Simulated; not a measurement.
# The cost of calculations on AlGeSiNH

AlGeSiNH (SMILES [AlH]1[N]2[Si]=[Ge]12) has 5 atoms, and is taken here as neutral and with spin multiplicity 2. A run at the r²SCAN-D4/def2-SVP level (87 basis functions) needed 9.9 s, on 1 thread of an AMD EPYC 7R43 (Zen 3). Every run below took under a minute.

Neighbour distances include: Ge–Si 2.44 Å, Al–Ge 2.55 Å, Ge–N 1.99 Å, Si–N 1.69 Å. Single points, run with an electronic-structure code. Settings: unrestricted. Each run used 1 thread of an AMD EPYC 7R43 (Zen 3).

| Method | Basis | Energy (hartree) | Wall time | Notes |
| --- | --- | --- | --- | --- |
| r²SCAN-D4 | def2-SVP (87 functions) | −2663.68148 | 9.9 s | no search from other starts |
| HF | STO-3G (42 functions) | −2630.57436 | 6.6 s |  |

No cost ratio is given, since the runs differ in settings.

The r²SCAN-D4/def2-SVP run was launched with `dft run input.yaml --threads 1 --pin off --max-ram 2610MiB --events-out events.jsonl --progress --plain --runs-dir runs`.

Times are wall-clock times, each measured once on a host shared with other jobs, which makes it rough. The program was a development build of December 2026, and later builds may differ in speed. Unless noted, its times include a search for a lower state from other starts. The results hold for the settings shown, and need not be converged.
